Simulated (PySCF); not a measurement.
# Timings for TiHI4F: PBE, CCSD(T) and more

TiHI4F has 7 atoms, and is taken here as neutral and with spin multiplicity 1. A run at the CCSD(T)/def2-SVP level (154 basis functions) finished in 14 min in PySCF, on 2 threads of an Intel Xeon 6975P-C (Granite Rapids).

Neighbour distances: Ti–I 2.52 to 2.56 Å, F–H 0.93 Å. No bond of normal length joins TiI4 and HF, which come within 2.68 Å. Single points, computed with PySCF 2.14.0. Settings: density fitting; core potential. Each run used 2 threads of an Intel Xeon 6975P-C (Granite Rapids).

| Method | Basis | Energy (hartree) | Correlation energy (hartree) | HOMO–LUMO gap (eV) | Dipole (D) | Wall time | Notes |
| --- | --- | --- | --- | --- | --- | --- | --- |
| PBE-D4 | def2-TZVPP (309 functions) | −2140.71188 | – | 2.30 | 2.10 | 70 s |  |
| SVWN5 | def2-TZVPP (309 functions) | −2136.78497 | – | 2.25 | 2.19 | 62 s |  |
| r²SCAN-D4 | def2-TZVPP (309 functions) | −2141.45631 | – | 2.57 | 2.11 | 83 s |  |
| B3LYP-D4 | def2-TZVPP (309 functions) | −2141.45790 | – | 3.67 | 2.13 | 38 s |  |
| PBE0-D4 | def2-TZVPP (309 functions) | −2140.80617 | – | 4.07 | 2.13 | 36 s |  |
| ωB97M-V | def2-TZVPP (309 functions) | −2140.86708 | – | 7.96 | 2.08 | 2.5 min |  |
| PBE-QIDH | def2-TZVPP (309 functions) | −2140.07725 | – | – | – | 36 s | 22 frozen orbitals |
| MP2 | def2-TZVPP (309 functions) | −2138.07282 | −2.75370 | – | – | 18 s | 22 frozen orbitals |
| CCSD(T) | def2-SVP (154 functions) | −2136.10926 | −1.08639 | – | – | 14 min | 22 frozen orbitals |

With matching settings and hardware, ωB97M-V/def2-TZVPP took about 2.1 times as long as PBE-D4/def2-TZVPP, PBE-QIDH/def2-TZVPP about 0.52 times and MP2/def2-TZVPP about 0.26 times. A ratio under one can come from fewer iterations or a quieter host. No ratio to PBE-D4/def2-TZVPP is drawn for CCSD(T)/def2-SVP, since the runs differ in settings.

The CCSD(T)/def2-SVP run was launched with `python input.py`.

Times are wall-clock times, each measured once on a host shared with other jobs, which makes it rough. Results belong to these settings; their convergence is not shown here.
